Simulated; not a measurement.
# The cost of calculations on BSiH4

BSiH4 (SMILES [BH3-][SiH]) has 6 atoms, and is taken here with a charge of −1 and with spin multiplicity 3, which need not be its ground state. A run at the CCSD(T)/def2-TZVPPD level (153 basis functions) finished in 63 s, on 1 thread of an Arm Neoverse V2. Every run below took under five minutes.

Neighbour distances: B–Si 1.96 Å, Si–H 1.50 Å, B–H 1.22 to 1.23 Å. Single points, run with an electronic-structure code. Settings: unrestricted. Hardware for each run: 1 thread of an Arm Neoverse V2.

| Method | Basis | Energy (hartree) | Wall time | Notes |
| --- | --- | --- | --- | --- |
| r²SCAN-D4 | def2-SVPD (76 functions) | −316.53107 | 2.9 s | no search from other starts |
| HF | STO-3G (18 functions) | −312.06138 | 0.08 s |  |

No cost ratio is given, since the runs differ in settings. The highest filled level lies above zero in at least one run, where the extra charge is then held only by the finite basis.

Another geometry was used too. Neighbour distances: B–Si 2.10 Å, Si–H 1.53 Å, B–H 1.23 Å. Single point, computed with an electronic-structure code. Settings: def2-TZVPPD (153 functions); unrestricted. CCSD(T) (6 frozen orbitals) took 63 s on 1 thread of an Arm Neoverse V2. Result: energy −316.17904 hartree, correlation energy −0.28791 hartree.

The CCSD(T)/def2-TZVPPD run was launched with `dft run input.yaml --threads 1 --pin off --max-ram 2610MiB --events-out events.jsonl --progress --plain --runs-dir runs`.

Each time is the wall time of a single run on a host shared with other jobs, which makes it rough. The times of the program are those of a development build of December 2026. Unless noted, its times include a search for a lower state from other starts. The results hold for the settings shown, and need not be converged.
